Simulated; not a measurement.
# Timings for SbH4O2: PBE, CCSD(T) and more

SbH4O2 has 7 atoms, and is taken here as neutral and with spin multiplicity 2. A run at the CCSD(T)/def2-TZVPP level (168 basis functions) finished in 2.6 min, on 4 threads of a virtual AMD Turin. Every run below took under five minutes.

Neighbour distances: O–O 1.42 Å, Sb–H 1.70 to 1.71 Å, O–H 0.97 Å. No bond of normal length joins H2O2 and SbH2, which come within 2.89 Å. Single points, computed with an electronic-structure code. Settings: unrestricted; core potential. Each run used 4 threads of a virtual AMD Turin.

| Method | Basis | Energy (hartree) | Correlation energy (hartree) | Wall time | Notes |
| --- | --- | --- | --- | --- | --- |
| BLYP-D4 | def2-TZVPP (168 functions) | −392.97591 | – | 2.2 s |  |
| PBE-D4 | def2-TZVPP (168 functions) | −392.87981 | – | 2.3 s |  |
| B97M-V | def2-TZVPP (168 functions) | −392.98679 | – | 6.0 s |  |
| r²SCAN-D4 | def2-TZVPP (168 functions) | −393.05755 | – | 3.4 s |  |
| B3LYP-D4 | def2-TZVPP (168 functions) | −393.13258 | – | 2.9 s |  |
| PBE0-D4 | def2-TZVPP (168 functions) | −392.88461 | – | 3.0 s |  |
| ωB97M-V | def2-TZVPP (168 functions) | −392.94458 | – | 7.5 s |  |
| PBE-QIDH | def2-TZVPP (168 functions) | −392.65554 | – | 4.7 s | 6 frozen orbitals |
| MP2 | def2-QZVPP (316 functions) | −392.37029 | −1.11278 | 13 s | 6 frozen orbitals |
| RPA@PBE | def2-TZVPP (168 functions) | −392.46781 | −1.25996 | 6.0 s | 6 frozen orbitals |
| CCSD(T) | def2-TZVPP (168 functions) | −392.12543 | −0.87650 | 2.6 min | 6 frozen orbitals |

No ratio to PBE-D4/def2-TZVPP is drawn for the higher levels, because of different settings or searches for a lower state.

The CCSD(T)/def2-TZVPP run was launched with `dft run in.yaml --threads 4 --pin off --events-out ev --progress --plain --max-ram 9574MiB`.

Each time is the wall time of a single run on a shared host, where other jobs can slow it. The times of the program are those of a development build of December 2026. Unless noted, its times include a search for a lower state from other starts. Results belong to these settings; their convergence is not shown here.
